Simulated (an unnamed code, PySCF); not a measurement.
# Timings for C4H6: PBE, MP2 and more

C4H6 has 10 atoms, and is taken here with a charge of +1 and with spin multiplicity 2. A run at the MP2/def2-QZVPP level (404 basis functions) finished in 2.0 min in the unnamed code, on 4 threads of an AMD EPYC (Zen 3). Every run below took under ten minutes.

Neighbour distances: C–C 1.24 to 1.41 Å, C–H 1.09 to 1.11 Å. Single points, run with the unnamed code. Settings: unrestricted. Each one ran with 4 threads of an AMD EPYC (Zen 3).

| Method | Basis | Energy (hartree) | Correlation energy (hartree) | Wall time | Notes |
| --- | --- | --- | --- | --- | --- |
| LDA | def2-TZVPP | −154.21212 | – | 8.1 s |  |
| PBE-D4 | def2-TZVPP | −155.48625 | – | 9.9 s |  |
| r²SCAN-D4 | def2-TZVPP | −155.60067 | – | 29 s |  |
| B3LYP-D4 | def2-TZVPP | −155.71121 | – | 18 s |  |
| PBE0-D4 | def2-SVP (86 functions) | −155.33164 | – | 12 s |  |
| ωB97M-V | def2-TZVPP | −155.60980 | – | 41 s |  |
| B2PLYP | def2-TZVPP | −155.54446 | – | 28 s | 4 frozen orbitals |
| MP2 | def2-QZVPP (404 functions) | −155.30817 | −0.63630 | 2.0 min | 4 frozen orbitals |
| CCSD(T) | def2-TZVPP | −155.33260 | −0.66772 | 5.8 min | 4 frozen orbitals |

No ratio to PBE-D4/def2-TZVPP is drawn for the higher levels, because of different settings or searches for a lower state.

Another geometry was used too. Neighbour distances: C–C 1.21 to 1.45 Å, C–H 1.10 Å. Single points, computed with PySCF 2.14.0 (with in-house routines). Settings: def2-TZVP (160 functions); unrestricted; density fitting. Each one ran with 1 thread of an Arm Neoverse N1.

| Method | Energy (hartree) |
| --- | --- |
| OPBE | −155.62525 |
| HF | −154.66208 |
| PBE0-D3(BJ) | −155.49565 |

The MP2/def2-QZVPP run was launched with `dft run input.yaml --threads 4 --pin off --max-ram 10240MiB --backend cpu --events-out ev --progress --plain --runs-dir out`.

Each time is the wall time of a single run on a shared host, where other jobs can slow it. The times of the unnamed code are those of a development build of December 2026. Unless noted, its times include a search for a lower state from other starts. The results hold for the settings shown, and need not be converged.
